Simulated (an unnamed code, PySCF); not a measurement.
How long does CCSD(T) take for GaH2SF3?

GaH2SF3 (SMILES [F][Ga-]([F])([F])[SH2+]) has 7 atoms, and is taken here as neutral and with spin multiplicity 1. A run at the CCSD(T)/def2-TZVPP level (211 basis functions) finished in 81 s in the unnamed code, on 4 threads of an Intel Xeon Platinum 8259CL (Cascade Lake).

Neighbour distances: Ga–S 2.49 Å, Ga–F 1.74 to 1.75 Å, S–H 1.35 Å. Single points, computed with the unnamed code. Each run used 4 threads of an Intel Xeon Platinum 8259CL (Cascade Lake).

Method        Basis                       Energy (hartree)  Correlation energy (hartree)  HOMO–LUMO gap (eV)  Dipole (D)  Wall time  Notes
BLYP-D4       def2-TZVPP (211 functions)  −2624.13267       –                             6.13                –           1.4 s
revPBE-D4     def2-TZVPP (211 functions)  −2623.76706       –                             6.15                –           1.5 s
B97M-V        def2-TZVPP (211 functions)  −2623.49424       –                             6.87                –           6.5 s
r²SCAN-D4     def2-TZVPP (211 functions)  −2623.92188       –                             6.82                5.07        3.3 s      also forces
CAM-B3LYP-D4  def2-TZVPP (211 functions)  −2624.14829       –                             11.26               –           2.9 s
HSE06-D4      def2-TZVPP (211 functions)  −2623.38069       –                             7.95                –           2.8 s
PBE0-D4       def2-TZVPP (211 functions)  −2623.40069       –                             8.74                –           2.6 s
B2PLYP        def2-TZVPP (211 functions)  −2623.43369       –                             –                   –           4.0 s      17 frozen orbitals
MP2           def2-QZVPP (390 functions)  −2622.13264       −1.50342                      –                   –           15 s       17 frozen orbitals
RPA@PBE       def2-TZVPP (211 functions)  −2622.24625       −1.77467                      –                   –           3.9 s      17 frozen orbitals
CCSD(T)       def2-TZVPP (211 functions)  −2621.78031       −1.21786                      –                   –           81 s       17 frozen orbitals

On like hardware and at like settings, B2PLYP/def2-TZVPP took about 2.7 times as long as BLYP-D4/def2-TZVPP, RPA@PBE/def2-TZVPP about 2.7 times and CCSD(T)/def2-TZVPP about 56 times. No ratio to BLYP-D4/def2-TZVPP is drawn for r²SCAN-D4/def2-TZVPP or MP2/def2-QZVPP, since the runs differ in settings.

Neighbour distances: Ga–S 2.49 Å, Ga–F 1.74 to 1.75 Å, S–H 1.35 Å. Single points, computed with PySCF 2.14.0. Each one ran with 1 thread of an Intel Xeon at 2.7 GHz.

Method   Basis                     Energy (hartree)  Correlation energy (hartree)  HOMO–LUMO gap (eV)  Dipole (D)  Notes
SVWN5    cc-pVTZ (195 functions)   −2617.81488       –                             6.35                5.04        also forces
HF       def2-SVP (102 functions)  −2619.79011       –                             16.16               5.30        also forces
PBE0     def2-SVP (102 functions)  −2622.63053       –                             9.10                5.13        also forces
CCSD(T)  6-31G** (102 functions)   −2621.01474       −0.92061                      –                   –           17 frozen orbitals

The CCSD(T)/def2-TZVPP run was launched with:
    dft run in.yaml --threads 4 --pin off --events-out ev --progress --plain --max-ram 10444MiB

Times are wall-clock times, each measured once on a shared host, where other jobs can slow it. The times of the unnamed code are those of a development build of December 2026. Unless noted, its times include a search for a lower state from other starts. The results hold for the settings shown, and need not be converged.
